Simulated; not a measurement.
# Timings for Si3H2F: HF and r²SCAN

Si3H2F (SMILES F[Si][SiH2][Si]) has 6 atoms, and is taken here as neutral and with spin multiplicity 2. A run at the r²SCAN-D4/def2-SVP level (78 basis functions) took 9.9 s, on 1 thread of an Arm Neoverse V2. Every run below took under a minute.

Neighbour distances: Si–Si 2.28 to 2.30 Å, Si–F 1.67 Å, Si–H 1.52 Å. Single points, run with an electronic-structure code. Settings: unrestricted. Each one ran with 1 thread of an Arm Neoverse V2.
- r²SCAN-D4 (def2-SVP, 78 functions; no search from other starts): 9.9 s; energy −968.94723 hartree
- HF (STO-3G, 34 functions): 1.5 s; energy −955.88000 hartree

No ratio is drawn from the two times, since the runs differ in settings.

The r²SCAN-D4/def2-SVP run was launched with `dft run input.yaml --threads 1 --pin off --max-ram 2610MiB --events-out events.jsonl --progress --plain --runs-dir runs`.

Times are wall-clock times, each measured once on a host shared with other jobs, which makes it rough. The program was a development build of December 2026, and later builds may differ in speed. Unless noted, its times include a search for a lower state from other starts. Results belong to these settings; their convergence is not shown here.
